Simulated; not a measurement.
# The cost of calculations on C2Cl2N2O2Si

C2Cl2N2O2Si (SMILES O=C=N[Si](Cl)(Cl)N=C=O) has 9 atoms, and is taken here as neutral and with spin multiplicity 1. A run at the CCSD(T)/def2-SVP level (138 basis functions) took 24 s, on 4 threads of an Arm Neoverse V2. Every run below took under a minute.

Neighbour distances: Si–Cl 2.03 Å, Si–N 1.68 Å, C–O 1.16 Å, C–N 1.20 Å. Single points, run with an electronic-structure code. Each one ran with 4 threads of an Arm Neoverse V2.

| Method | Basis | Energy (hartree) | Correlation energy (hartree) | HOMO–LUMO gap (eV) | Dipole (D) | Wall time | Notes |
| --- | --- | --- | --- | --- | --- | --- | --- |
| BLYP-D4 | def2-TZVPP (312 functions) | −1546.41993 | – | 6.35 | – | 3.5 s |  |
| revPBE-D4 | def2-TZVPP (312 functions) | −1546.15954 | – | 6.42 | – | 3.5 s |  |
| B97M-V | def2-TZVPP (312 functions) | −1546.08738 | – | 7.22 | – | 13 s |  |
| r²SCAN-D4 | def2-TZVPP (312 functions) | −1546.20630 | – | 7.01 | 0.21 | 9.0 s | also forces |
| HSE06-D4 | def2-TZVPP (312 functions) | −1545.62962 | – | 7.98 | – | 7.5 s |  |
| PBE0-D4 | def2-TZVPP (312 functions) | −1545.66683 | – | 8.76 | – | 7.5 s |  |
| r²SCAN0-D4 | def2-TZVPP (312 functions) | −1546.13605 | – | 9.18 | – | 11 s |  |
| PBE-QIDH | def2-TZVPP (312 functions) | −1545.35073 | – | – | – | 12 s | 21 frozen orbitals |
| MP2 | def2-TZVPP (312 functions) | −1544.29933 | −1.59965 | – | – | 8.0 s | 21 frozen orbitals |
| RPA@PBE | def2-TZVPP (312 functions) | −1545.03816 | −2.45003 | – | – | 10 s | 21 frozen orbitals |
| CCSD(T) | def2-SVP (138 functions) | −1543.18826 | −1.31877 | – | – | 24 s | 21 frozen orbitals |

With matching settings and hardware, PBE-QIDH/def2-TZVPP took about 3.3 times as long as BLYP-D4/def2-TZVPP, MP2/def2-TZVPP about 2.3 times and RPA@PBE/def2-TZVPP about 2.9 times. No ratio to BLYP-D4/def2-TZVPP is drawn for r²SCAN-D4/def2-TZVPP or CCSD(T)/def2-SVP, since the runs differ in settings.

The CCSD(T)/def2-SVP run was launched with `dft run in.yaml --threads 4 --pin off --events-out ev --progress --plain --max-ram 11315MiB`.

Each time is the wall time of a single run on a host shared with other jobs, which makes it rough. The program was a development build of December 2026, and later builds may differ in speed. Unless noted, its times include a search for a lower state from other starts. Results belong to these settings; their convergence is not shown here.
